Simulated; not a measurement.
# Timings for CHBClIn2: HF and r²SCAN

CHBClIn2 has 6 atoms, and is taken here as neutral and with spin multiplicity 2. A run at the r²SCAN-D4/def2-SVP level (103 basis functions) took 5.1 s, on 2 threads of an Arm Neoverse V1.

Neighbour distances include: In–In 3.33 Å, In–Cl 2.67 Å, In–C 2.41 Å, B–Cl 1.73 Å. Single points, computed with an electronic-structure code. Settings: unrestricted. Each one ran with 2 threads of an Arm Neoverse V1.
- r²SCAN-D4 (def2-SVP, 103 functions; no search from other starts; core potential): 5.1 s; energy −903.89534 hartree
- HF (STO-3G, 74 functions): 13 s; energy −11882.57378 hartree

No ratio is drawn from the two times, since the runs differ in settings.

The r²SCAN-D4/def2-SVP run was launched with `dft run input.yaml --threads 2 --pin off --max-ram 4350MiB --events-out events.jsonl --progress --plain --runs-dir runs`.

Times are wall-clock times, each measured once on a host shared with other jobs, which makes it rough. The program was a development build of December 2026, and later builds may differ in speed. Unless noted, its times include a search for a lower state from other starts. Results belong to these settings; their convergence is not shown here.
